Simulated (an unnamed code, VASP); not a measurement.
# What PBE and r²SCAN cost for KScSe2

The system is a crystal of composition KScSe2. A run at the r²SCAN level (8 atoms, 6×6×2 k mesh) needed 23 s in the unnamed code, on 2 threads of an Arm Neoverse V1.

Cell: 8 atoms, space group P4/nmm, edges of 4.178, 4.178 and 12.188 Å, angles of 90°, 26.59 Å³ per atom. Single points with forces, stress and bands on a path, computed with the unnamed code. Settings: a 6×6×2 k mesh; no spin polarisation. Each run used 2 threads of an Arm Neoverse V1.

| Method | Basis | Gap (eV) | Pressure (GPa) | Largest force (eV/Å) | Wall time |
| --- | --- | --- | --- | --- | --- |
| PBE | PAW, 420 eV | 0.40 | 0.7 | 0.087 | 11 s |
| r²SCAN | PAW, 500 eV | 0.66 | 0.0 | 0.001 | 23 s |

No cost ratio is given, since the runs differ in settings.

Starting cell: 8 atoms, space group P4/nmm, edges of 4.114, 4.114 and 12.129 Å, angles of 90°, 25.66 Å³ per atom. Relaxation of cell and atoms, run with VASP 6.6.1. Settings: plane waves to 600 eV with PAW (K_sv, Sc_sv, Se); a 6×6×2 k mesh; no spin polarisation. r²SCAN+rVV10 result: relaxed volume 26.21 Å³/atom, gap 0.58 eV.

The r²SCAN run was launched with `dft run input.yaml --threads 2 --pin off --max-ram 3686MiB --backend cpu --events-out ev --progress --plain --runs-dir out`.

Times are wall-clock times, each measured once on a host shared with other jobs, which makes it rough. The times of the unnamed code are those of a development build of December 2026. Gaps are read on the k mesh, which can miss the band edges. The results hold for the settings shown, and need not be converged.
